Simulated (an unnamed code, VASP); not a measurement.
# YAg2In at 3 levels of theory: results, times and hardware

The system is a crystal of composition YAg2In.

Starting cell: 4 atoms, space group Fm-3m, edges of 4.918 Å, angles of 60°, 21.03 Å³ per atom. Relaxations of cell and atoms, run with the unnamed code. Settings: a 12×12×12 k mesh; no spin polarisation.
- PBE (plane waves to 420 eV with PAW): 54 s on 1 thread of an Arm Neoverse V2; relaxed volume 21.53 Å³/atom, no gap
- r²SCAN (plane waves to 500 eV with PAW): 1.8 min on 1 thread of an Arm Neoverse V1; relaxed volume 21.00 Å³/atom, no gap

No cost ratio is given, since the runs differ in hardware and settings.

Another cell: 4 atoms, space group Fm-3m, edges of 4.887 Å, angles of 60°, 20.64 Å³ per atom. Single point with fields on a grid, computed with VASP 6.6.1. Settings: plane waves to 400 eV with PAW (Ag, In_d, Y_sv); a 3×3×3 k mesh; no spin polarisation. PBE0 result: no gap, pressure 1.5 GPa.

Each step of the PBE0 run was launched with `mpirun -np 1 vasp_std > vasp.out`.

Times are wall-clock times, each measured once on a host shared with other jobs, which makes it rough. The unnamed code was a development build of December 2026, and later builds may differ in speed. The 3×3×3 mesh is coarse, and a denser one would cost more. The results hold for the settings shown, and need not be converged.
